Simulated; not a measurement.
# What PBE and CCSD(T) cost for AlBHCl5

AlBHCl5 has 8 atoms, and is taken here as neutral and with spin multiplicity 1. A run at the CCSD(T)/def2-TZVPP level (297 basis functions) needed 6.0 s, on one NVIDIA H100 GPU and 4 threads of an AMD EPYC 7R13 (Zen 3). Every run below took under five minutes.

Neighbour distances include: Al–Cl 2.07 to 2.18 Å, B–Cl 1.76 to 2.11 Å, Al–B 2.48 Å, Al–H 1.78 Å. The geometry need not be a minimum. Single points, run with an electronic-structure code.

| Method | Basis | Energy (hartree) | Correlation energy (hartree) | HOMO–LUMO gap (eV) | Wall time | Hardware | Notes |
| --- | --- | --- | --- | --- | --- | --- | --- |
| LDA | def2-TZVPP (297 functions) | −2560.50130 | – | – | 2.1 s | 4 threads, AMD EPYC 7R13 (Zen 3) |  |
| PBE-D4 | def2-TZVPP (297 functions) | −2568.14811 | – | – | 3.0 s | 4 threads, AMD EPYC 7R13 (Zen 3) |  |
| B97M-V | def2-TZVPP (297 functions) | −2568.61650 | – | – | 9.0 s | 4 threads, AMD EPYC 7R13 (Zen 3) |  |
| r²SCAN-D4 | def2-TZVPP (297 functions) | −2569.07063 | – | – | 5.5 s | 4 threads, AMD EPYC 7R13 (Zen 3) |  |
| HF | STO-3G (60 functions) | −2537.19172 | – | – | 0.36 s | 4 threads, AMD EPYC 7R13 (Zen 3) |  |
| B3LYP-D4 | def2-TZVPP (297 functions) | −2569.36452 | – | – | 5.5 s | 4 threads, AMD EPYC 7R13 (Zen 3) |  |
| PBE0-D4 | def2-TZVPP (297 functions) | −2568.36194 | – | 8.06 | 6.5 s | 4 threads, AMD EPYC 7R13 (Zen 3) |  |
| ωB97M-V | def2-TZVPP (297 functions) | −2569.12380 | – | – | 14 s | 4 threads, AMD EPYC 7R13 (Zen 3) |  |
| B2PLYP | def2-TZVPP (297 functions) | −2568.46326 | – | – | 11 s | 4 threads, AMD EPYC 7R13 (Zen 3) | 31 frozen orbitals |
| MP2 | def2-QZVPP (507 functions) | −2566.36111 | −1.24638 | – | 2.7 s | 1 × NVIDIA H100 + 4 threads, AMD EPYC 7R13 (Zen 3) | 31 frozen orbitals |
| RPA@PBE | def2-TZVPP (297 functions) | −2566.81607 | −1.85683 | – | 8.0 s | 4 threads, AMD EPYC 7R13 (Zen 3) | 31 frozen orbitals |
| CCSD(T) | def2-TZVPP (297 functions) | −2566.31126 | −1.26778 | – | 6.0 s | 1 × NVIDIA H100 + 4 threads, AMD EPYC 7R13 (Zen 3) | 31 frozen orbitals |

At the same numerical settings on the same kind of machine, PBE0-D4/def2-TZVPP took about 0.72 times as long as B97M-V/def2-TZVPP. A ratio under one can come from fewer iterations or a quieter host. No ratio to B97M-V/def2-TZVPP is drawn for some of the others, because of different hardware or settings or possibly different loads on the hosts.

Neighbour distances at the start: Al–Cl 2.11 to 2.12 Å, B–Cl 1.73 to 1.77 Å, Al–H 1.53 Å. No bond of normal length joins AlHCl2 and BCl3, which come within 2.79 Å. Geometry optimisation, computed with an electronic-structure code. Settings: def2-TZVP (259 functions). PBE0-D4 took 2.0 min on one NVIDIA H100 GPU and 4 threads of an AMD EPYC 7R13 (Zen 3). Result: energy −2568.33707 hartree, dipole 3.68 D.

The CCSD(T)/def2-TZVPP run was launched with `dft run in.yaml --threads 4 --pin off --events-out ev --progress --plain --max-ram 46080MiB --backend cuda --devices 0, --max-vram 37GiB`.

Times are wall-clock times, each measured once on a shared host, where other jobs can slow it. Other jobs may have used the GPU too. The program was a development build of December 2026, and later builds may differ in speed. Unless noted, its times include a search for a lower state from other starts. The results hold for the settings shown, and need not be converged.
